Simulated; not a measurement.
Gd2CBr at 3 levels of theory: results, times and hardware

The system is a crystal of composition Gd2CBr. A relaxation of cell and atoms at the r²SCAN level (8 atoms, 9×9×2 k mesh) took 1.7 min, on 8 threads of an AMD EPYC 7R43 (Zen 3). Every run below took under five minutes.

Starting cell: 8 atoms, space group P6_3/mmc, edges of 3.748, 3.748 and 14.320 Å, angles of 90°, 90° and 120°, 21.78 Å³ per atom. Relaxations of cell and atoms, run with an electronic-structure code. Further output: populations and fields on a grid. Settings: a 9×9×2 k mesh; spin-polarised.

Method  Basis        Relaxed volume (Å³/atom)  Gap (eV)  Net moment (μB)  Wall time  Hardware
PBE     PAW, 420 eV  21.69                     none      29.20            47 s       8 threads, Arm Neoverse V1
PBEsol  PAW, 420 eV  20.52                     none      28.77            59 s       8 threads, Arm Neoverse V1
r²SCAN  PAW, 500 eV  21.63                     none      29.59            1.7 min    8 threads, AMD EPYC 7R43 (Zen 3)

No ratio to PBE is drawn for r²SCAN, since the runs differ in hardware and settings.

The r²SCAN run was launched with:
    dft run input.yaml --threads 8 --pin off --max-ram 14336MiB --backend cpu --events-out ev --progress --plain --runs-dir out

Times are wall-clock times, each measured once on a shared host, where other jobs can slow it. The times of the program are those of a development build of December 2026. Some runs may not have reached the lowest state. Results belong to these settings; their convergence is not shown here.
